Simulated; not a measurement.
# What PBE and CCSD(T) cost for CH6FGeN

CH6FGeN (SMILES N[CH](F)[GeH3]) has 10 atoms, and is taken here as neutral and with spin multiplicity 1. A run at the CCSD(T)/def2-TZVPP level (225 basis functions) finished in 36 s, on 4 threads of an Intel Xeon 6975P-C (Granite Rapids).

Neighbour distances include: Ge–C 1.98 Å, C–F 1.42 Å, C–N 1.40 Å, Ge–H 1.53 to 1.54 Å. Single points, run with an electronic-structure code. Hardware for each run: 4 threads of an Intel Xeon 6975P-C (Granite Rapids).

| Method | Basis | Energy (hartree) | Correlation energy (hartree) | HOMO–LUMO gap (eV) | Dipole (D) | Wall time | Notes |
| --- | --- | --- | --- | --- | --- | --- | --- |
| PBE-D4 | def2-TZVPP (225 functions) | −2272.85313 | – | 6.37 | 1.22 | 1.3 s | also forces |
| r²SCAN-D4 | def2-TZVPP (225 functions) | −2273.27722 | – | 7.18 | 1.23 | 2.8 s | also forces |
| B3LYP-D4 | def2-TZVPP (225 functions) | −2273.44535 | – | 8.12 | 1.21 | 3.2 s | also forces |
| PBE0-D4 | def2-TZVPP (225 functions) | −2272.91627 | – | 8.66 | – | 2.1 s |  |
| ωB97X-V | def2-TZVPP (225 functions) | −2273.13087 | – | 13.03 | – | 4.0 s |  |
| B2PLYP | def2-TZVPP (225 functions) | −2272.87624 | – | – | – | 2.6 s | 12 frozen orbitals |
| MP2 | def2-QZVPP (440 functions) | −2271.94740 | −1.21644 | – | – | 12 s | 12 frozen orbitals |
| CCSD(T) | def2-TZVPP (225 functions) | −2271.64167 | −0.96176 | – | – | 36 s | 12 frozen orbitals |

On like hardware and at like settings, r²SCAN-D4/def2-TZVPP took about 2.1 times as long as PBE-D4/def2-TZVPP, and B3LYP-D4/def2-TZVPP about 2.4 times. No ratio to PBE-D4/def2-TZVPP is drawn for the other higher levels, since the runs differ in settings.

The CCSD(T)/def2-TZVPP run was launched with `dft run in.yaml --threads 4 --pin off --events-out ev --progress --plain --max-ram 10444MiB`.

Times are wall-clock times, each measured once on a shared host, where other jobs can slow it. The program was a development build of December 2026, and later builds may differ in speed. Unless noted, its times include a search for a lower state from other starts. Results belong to these settings; their convergence is not shown here.
